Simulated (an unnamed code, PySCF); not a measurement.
# How long does full CI take for CH5B?

CH5B has 7 atoms, and is taken here with a charge of +1 and with spin multiplicity 2. A run at the full CI/STO-3G level (15 basis functions) finished in 29 s in the unnamed code, on 1 thread of an Arm Neoverse V2. Every run below took under a minute.

Neighbour distances: B–C 1.56 Å, C–H 1.09 Å, B–H 1.17 Å. Single points, computed with the unnamed code. Settings: STO-3G (15 functions); unrestricted. Each one ran with 1 thread of an Arm Neoverse V2.

| Method | Energy (hartree) | Correlation energy (hartree) | Wall time | Notes |
| --- | --- | --- | --- | --- |
| BLYP | −64.69389 | – | 1.7 s |  |
| PBE | −64.63496 | – | 1.8 s |  |
| r²SCAN | −64.69654 | – | 4.5 s |  |
| HF | −64.26963 | – | 0.10 s |  |
| B3LYP | −64.74513 | – | 2.1 s |  |
| PBE0 | −64.64997 | – | 2.0 s |  |
| ωB97M-V | −64.70053 | – | 25 s |  |
| B2PLYP | −64.60201 | – | 3.3 s | 2 frozen orbitals |
| MP2 | −64.34819 | −0.07855 | 0.10 s | 2 frozen orbitals |
| RPA@PBE | −64.46048 | −0.21878 | 3.3 s | 2 frozen orbitals |
| CCSD(T) | −64.38044 | −0.11081 | 0.18 s | 2 frozen orbitals |
| CCSDT | −64.38086 | −0.11123 | 0.70 s | 2 frozen orbitals |
| CCSDT(Q) | −64.38092 | −0.11129 | 0.88 s | 2 frozen orbitals |
| CCSDTQ | −64.38094 | −0.11130 | 24 s | 2 frozen orbitals |
| full CI | −64.38093 | – | 29 s | 2 frozen orbitals |

No ratio to PBE is drawn for the higher levels, because of different settings or searches for a lower state. CCSDTQ lies 0.50 millihartree below CCSD(T).

The geometry is the same as above. Single points, run with PySCF 2.14.0. Settings: STO-3G (15 functions); unrestricted. Hardware for each run: 1 thread of an Arm Neoverse V2.

| Method | Energy (hartree) | Correlation energy (hartree) | Notes |
| --- | --- | --- | --- |
| PBE | −64.63496 | – |  |
| r²SCAN | −64.69654 | – |  |
| B3LYP | −64.74513 | – |  |
| B2PLYP | −64.60320 | – | 2 frozen orbitals |
| MP2 | −64.34819 | −0.07855 | 2 frozen orbitals |
| CISD | −64.37434 | −0.10471 | 2 frozen orbitals |
| CCSD(T) | −64.38044 | −0.11081 | 2 frozen orbitals |
| CCSDT | −64.38086 | −0.11123 | 2 frozen orbitals |

CCSDT lies 0.42 millihartree below CCSD(T).

The full CI run was launched with `dft run in.yaml --threads 1 --pin off --max-ram 2610MiB --events-out events.jsonl --progress --plain --runs-dir runs`.

Times are wall-clock times, each measured once on a shared host, where other jobs can slow it. The unnamed code was a development build of December 2026, and later builds may differ in speed. Unless noted, its times include a search for a lower state from other starts. The results hold for the settings shown, and need not be converged.
